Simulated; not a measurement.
The cost of calculations on C9H8

C9H8 (SMILES CC#Cc1ccccc1) has 17 atoms, and is taken here as neutral and with spin multiplicity 1. A run at the CCSD(T)/def2-TZVPP level (391 basis functions) needed 58 s, on one NVIDIA H100 GPU and 2 threads of an AMD EPYC 7R13 (Zen 3). Every run below took under a minute.

Neighbour distances: C–C 1.20 to 1.45 Å, C–H 1.08 to 1.09 Å. Single points, computed with an electronic-structure code. Each one ran with one NVIDIA H100 GPU and 2 threads of an AMD EPYC 7R13 (Zen 3).

Method      Basis                       Energy (hartree)  Correlation energy (hartree)  HOMO–LUMO gap (eV)  Dipole (D)  Wall time  Notes
LDA         def2-TZVPP (391 functions)  −344.62076        –                             3.91                –           4.8 s
BLYP-D4     def2-TZVPP (391 functions)  −347.73166        –                             3.93                –           6.5 s
B97M-V      def2-TZVPP (391 functions)  −347.86710        –                             4.31                –           10 s
r²SCAN-D4   def2-TZVPP (391 functions)  −347.63956        –                             4.25                0.61        8.5 s      also forces
HSE06-D4    def2-TZVPP (391 functions)  −347.41101        –                             4.99                –           12 s
PBE0-D4     def2-TZVPP (391 functions)  −347.43190        –                             5.74                –           6.5 s
r²SCANh-D4  def2-TZVPP (391 functions)  −347.62356        –                             4.92                –           10 s
B2PLYP      def2-TZVPP (391 functions)  −347.53483        –                             –                   –           9.0 s      9 frozen orbitals
MP2         def2-QZVPP (753 functions)  −347.05869        −1.49798                      –                   –           14 s       9 frozen orbitals
RPA@PBE     def2-TZVPP (391 functions)  −347.70757        −2.23730                      –                   –           9.0 s      9 frozen orbitals
CCSD(T)     def2-TZVPP (391 functions)  −347.06492        −1.51833                      –                   –           58 s       9 frozen orbitals

No ratio to LDA/def2-TZVPP is drawn for the higher levels, because of different settings or a GPU on a shared host.

The CCSD(T)/def2-TZVPP run was launched with:
    dft run in.yaml --threads 2 --pin off --events-out ev --progress --plain --max-ram 32768MiB --backend cuda --devices 0, --max-vram 18GiB

Each time is the wall time of a single run on a shared host, where other jobs can slow it. Other jobs may have used the GPU too. The program was a development build of December 2026, and later builds may differ in speed. Unless noted, its times include a search for a lower state from other starts. Results belong to these settings; their convergence is not shown here.
